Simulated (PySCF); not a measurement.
# C2H8ClF3S4Si4: results and run times by method

C2H8ClF3S4Si4 (SMILES C[Si]1(F)S[SiH](F)S[SiH](Cl)S[Si](C)(F)S1) has 22 atoms, and is taken here as neutral and with spin multiplicity 1. An NMR calculation at the PBE0/6-31G* level (248 basis functions) needed 1.7 min in PySCF, on 1 thread of an Arm Neoverse V1. Every run below took under five minutes.

Neighbour distances include: Si–Cl 2.00 Å, Si–S 2.13 to 2.16 Å, Si–F 1.61 Å, Si–C 1.88 Å. NMR calculations, run with PySCF 2.14.0 (with in-house routines). Settings: 6-31G* (248 functions); density fitting. Each one ran with 1 thread of an Arm Neoverse V1.

| Method | Mean C shielding (ppm) | Mean H shielding (ppm) | HOMO–LUMO gap (eV) | Wall time |
| --- | --- | --- | --- | --- |
| CAM-B3LYP | 185.9 | 30.46 | 8.92 | 2.7 min |
| PBE0 | 186.6 | 30.33 | 6.59 | 1.7 min |

Each time is the wall time of a single run on a host shared with other jobs, which makes it rough. Results belong to these settings; their convergence is not shown here.
